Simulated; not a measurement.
What PBE and CCSD(T) cost for BH5SO

BH5SO has 8 atoms, and is taken here as neutral and with spin multiplicity 1. A run at the CCSD(T)/def2-TZVPP level (174 basis functions) finished in 28 s, on 2 threads of an Intel Xeon Platinum 8488C (Sapphire Rapids). Every run below took under a minute.

Neighbour distances: B–O 1.35 Å, S–H 1.34 Å, O–H 0.96 Å, B–H 1.20 Å. No bond of normal length joins BH3O and H2S, which come within 3.01 Å. Single points, computed with an electronic-structure code. Each one ran with 2 threads of an Intel Xeon Platinum 8488C (Sapphire Rapids).

Method     Basis                       Energy (hartree)  Correlation energy (hartree)  HOMO–LUMO gap (eV)  Wall time  Notes
LDA        def2-TZVPP (174 functions)  −499.10912        –                             –                   1.0 s
PBE-D4     def2-TZVPP (174 functions)  −501.05384        –                             –                   1.4 s
B97M-V     def2-TZVPP (174 functions)  −501.24034        –                             –                   6.0 s
r²SCAN-D4  def2-TZVPP (174 functions)  −501.26983        –                             –                   3.0 s
HF         STO-3G (24 functions)       −494.29794        –                             –                   0.15 s
B3LYP-D4   def2-TZVPP (174 functions)  −501.39462        –                             –                   1.8 s
PBE0-D4    def2-TZVPP (174 functions)  −501.09641        –                             7.81                2.3 s
ωB97M-V    def2-TZVPP (174 functions)  −501.28391        –                             –                   6.0 s
B2PLYP     def2-TZVPP (174 functions)  −501.15095        –                             –                   3.2 s      7 frozen orbitals
MP2        def2-QZVPP (334 functions)  −500.68450        −0.58902                      –                   12 s       7 frozen orbitals
RPA@PBE    def2-TZVPP (174 functions)  −500.97338        −0.93044                      –                   3.7 s      7 frozen orbitals
CCSD(T)    def2-TZVPP (174 functions)  −500.68602        −0.60714                      –                   28 s       7 frozen orbitals

With matching settings and hardware, B2PLYP/def2-TZVPP took about 2.4 times as long as PBE-D4/def2-TZVPP, RPA@PBE/def2-TZVPP about 2.7 times and CCSD(T)/def2-TZVPP about 20 times. No ratio to PBE-D4/def2-TZVPP is drawn for MP2/def2-QZVPP, since the runs differ in settings.

The CCSD(T)/def2-TZVPP run was launched with:
    dft run in.yaml --threads 2 --pin off --events-out ev --progress --plain --max-ram 4352MiB

Times are wall-clock times, each measured once on a shared host, where other jobs can slow it. The program was a development build of December 2026, and later builds may differ in speed. Unless noted, its times include a search for a lower state from other starts. The results hold for the settings shown, and need not be converged.
